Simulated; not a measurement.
# The cost of calculations on C6H7NO

C6H7NO (SMILES N#CC1CCC(=O)C1) has 15 atoms, and is taken here as neutral and with spin multiplicity 1. A geometry optimisation at the PBE0-D4/def2-TZVP level (290 basis functions) needed 26 s, on 4 threads of an AMD EPYC 9R45 (Zen 5).

Neighbour distances at the start: C–O 1.21 Å, C–N 1.17 Å, C–C 1.46 to 1.56 Å, C–H 1.11 Å. Geometry optimisations, computed with an electronic-structure code.
- PBE-D4 (def2-SVP, 147 functions): 20 s on 4 threads of an Arm Neoverse N1; energy −362.11467 hartree, dipole 2.62 D
- HF (6-31G*, 134 functions): 24 s on 4 threads of an Arm Neoverse N1; energy −360.59820 hartree, dipole 2.83 D
- PBE0-D4 (def2-TZVP, 290 functions): 26 s on 4 threads of an AMD EPYC 9R45 (Zen 5); energy −362.53724 hartree, dipole 2.82 D

No ratio to PBE-D4/def2-SVP is drawn for PBE0-D4/def2-TZVP, since the runs differ in hardware and settings.

The PBE0-D4/def2-TZVP run was launched with `dft run input.yaml --threads 4 --pin off --max-ram 10240MiB --backend cpu --events-out ev --progress --plain --runs-dir out`.

Times are wall-clock times, each measured once on a shared host, where other jobs can slow it. The program was a development build of December 2026, and later builds may differ in speed. Unless noted, its times include a search for a lower state from other starts. The results hold for the settings shown, and need not be converged.
